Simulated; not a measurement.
# Timings for WTe2: PBE, RPA@PBE and more

WTe2 has 3 atoms, and is taken here as neutral and with spin multiplicity 5, which need not be its ground state. A run at the RPA@PBE/def2-TZVP level (140 basis functions) took 7.0 s, on 2 threads of an AMD EPYC 9R14 (Zen 4), building on an earlier run. Every run below took under a minute.

Neighbour distances: W–Te 2.50 Å. Single points, run with an electronic-structure code. Settings: def2-TZVP (140 functions); unrestricted; no search from other starts; core potential; started from an earlier run. Each one ran with 2 threads of an AMD EPYC 9R14 (Zen 4).

| Method | Energy (hartree) | Correlation energy (hartree) | Wall time | Notes |
| --- | --- | --- | --- | --- |
| LDA | −602.23958 | – | 1.6 s |  |
| PBE-D4 | −603.16194 | – | 2.8 s |  |
| B97M-V | −603.08996 | – | 12 s |  |
| r²SCAN-D4 | −603.37635 | – | 7.0 s |  |
| B3LYP-D4 | −603.32427 | – | 6.0 s |  |
| PBE0-D4 | −603.13803 | – | 6.5 s |  |
| ωB97M-V | −602.95518 | – | 46 s |  |
| PBE-QIDH | −602.66182 | – | 19 s | 8 frozen orbitals |
| MP2 | −601.60196 | −1.17985 | 5.5 s | 8 frozen orbitals |
| RPA@PBE | −601.94727 | −1.60179 | 7.0 s | 8 frozen orbitals |

No ratio to PBE-D4 is drawn for the higher levels, because of a start from an earlier run. ⟨S²⟩ of the unrestricted determinant reaches 6.86, against 6.00 for a pure spin state.

The RPA@PBE run was launched with `dft run in.yaml --threads 2 --pin off --events-out ev --progress --plain --max-ram 4352MiB`.

Each time is the wall time of a single run on a host shared with other jobs, which makes it rough. The program was a development build of December 2026, and later builds may differ in speed. The results hold for the settings shown, and need not be converged.
